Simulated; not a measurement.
How long does CCSD(T) take for CH4FO?

CH4FO has 7 atoms, and is taken here with a charge of −1 and with spin multiplicity 1. A run at the CCSD(T)/def2-TZVPPD level (185 basis functions) needed 87 s, on 2 threads of an AMD EPYC 7R43 (Zen 3).

Neighbour distances: C–F 1.42 Å, O–H 0.96 Å, C–H 1.09 Å. No bond of normal length joins CH3F and HO, which come within 2.42 Å. Single points, computed with an electronic-structure code. Each one ran with 2 threads of an AMD EPYC 7R43 (Zen 3).

Method     Basis                        Energy (hartree)  Correlation energy (hartree)  HOMO–LUMO gap (eV)  Wall time  Notes
LDA        def2-TZVPPD (185 functions)  −214.08774        –                             –                   1.9 s
PBE-D4     def2-TZVPPD (185 functions)  −215.43005        –                             –                   2.7 s
B97M-V     def2-TZVPPD (185 functions)  −215.59159        –                             –                   10 s
r²SCAN-D4  def2-TZVPPD (185 functions)  −215.54816        –                             –                   4.6 s
B3LYP-D4   def2-TZVPPD (185 functions)  −215.67248        –                             –                   4.1 s
PBE0-D4    def2-TZVPPD (185 functions)  −215.42612        –                             3.94                3.7 s
ωB97M-V    def2-TZVPPD (185 functions)  −215.57840        –                             –                   9.5 s
PBE-QIDH   def2-TZVPPD (185 functions)  −215.39847        –                             –                   7.5 s      3 frozen orbitals
MP2        def2-QZVPPD (327 functions)  −215.32057        −0.77584                      –                   20 s       3 frozen orbitals
RPA@PBE    def2-TZVPPD (185 functions)  −215.62102        −1.12554                      –                   11 s       3 frozen orbitals
CCSD(T)    def2-TZVPPD (185 functions)  −215.29592        −0.75981                      –                   87 s       3 frozen orbitals

At the same numerical settings on the same kind of machine, PBE-QIDH/def2-TZVPPD took about 2.8 times as long as PBE-D4/def2-TZVPPD, RPA@PBE/def2-TZVPPD about 3.9 times and CCSD(T)/def2-TZVPPD about 33 times. No ratio to PBE-D4/def2-TZVPPD is drawn for MP2/def2-QZVPPD, since the runs differ in settings. The highest filled level lies above zero in at least one run, where the extra charge is then held only by the finite basis.

The CCSD(T)/def2-TZVPPD run was launched with:
    dft run in.yaml --threads 2 --pin off --events-out ev --progress --plain --max-ram 4352MiB

Times are wall-clock times, each measured once on a shared host, where other jobs can slow it. The times of the program are those of a development build of December 2026. Unless noted, its times include a search for a lower state from other starts. Results belong to these settings; their convergence is not shown here.
